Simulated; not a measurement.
# What PBE and CAM-B3LYP cost for SiH3SO2Cl

SiH3SO2Cl has 8 atoms, and is taken here as neutral and with spin multiplicity 1. A geometry optimisation at the CAM-B3LYP-D4/def2-SVPD level (148 basis functions) finished in 2.2 min, on 1 thread of an Intel Xeon 6975P-C (Granite Rapids). Every run below took under five minutes.

Neighbour distances at the start: Si–Cl 2.12 Å, S–O 1.49 Å, Si–H 1.49 to 1.50 Å. No bond of normal length joins SiH3Cl and SO2, which come within 2.98 Å. Geometry optimisations, run with an electronic-structure code. Settings: def2-SVPD (148 functions). Each one ran with 1 thread of an Intel Xeon 6975P-C (Granite Rapids).
- PBE-D4: 47 s; energy −1299.03283 hartree, dipole 1.85 D
- CAM-B3LYP-D4: 2.2 min; energy −1299.65869 hartree, dipole 1.65 D

No ratio is drawn from the two times, because of possibly different numbers of steps.

The CAM-B3LYP-D4 run was launched with `dft run input.yaml --threads 1 --pin off --max-ram 2560MiB --backend cpu --events-out ev --progress --plain --runs-dir out`.

Times are wall-clock times, each measured once on a shared host, where other jobs can slow it. The program was a development build of December 2026, and later builds may differ in speed. Unless noted, its times include a search for a lower state from other starts. The results hold for the settings shown, and need not be converged.
